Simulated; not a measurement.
How long does r²SCAN take for C2H5GaGe?

C2H5GaGe has 9 atoms, and is taken here as neutral and with spin multiplicity 1. A run at the r²SCAN-D4/def2-SVP level (117 basis functions) finished in 2.6 s, on 2 threads of an Intel Xeon Platinum 8375C (Ice Lake).

Neighbour distances include: Ga–Ge 2.86 Å, Ge–C 2.05 Å, Ga–C 2.05 Å, Ga–H 1.63 Å. Single points, computed with an electronic-structure code. Hardware for each run: 2 threads of an Intel Xeon Platinum 8375C (Ice Lake).

Method     Basis                     Energy (hartree)  HOMO–LUMO gap (eV)  Wall time  Notes
r²SCAN-D4  def2-SVP (117 functions)  −4080.38981       1.89                2.6 s      no search from other starts
HF         STO-3G (51 functions)     −4030.26765       –                   1.6 s

No cost ratio is given, since the runs differ in settings.

The r²SCAN-D4/def2-SVP run was launched with:
    dft run input.yaml --threads 2 --pin off --max-ram 4350MiB --events-out events.jsonl --progress --plain --runs-dir runs

Each time is the wall time of a single run on a shared host, where other jobs can slow it. The times of the program are those of a development build of December 2026. Unless noted, its times include a search for a lower state from other starts. The results hold for the settings shown, and need not be converged.
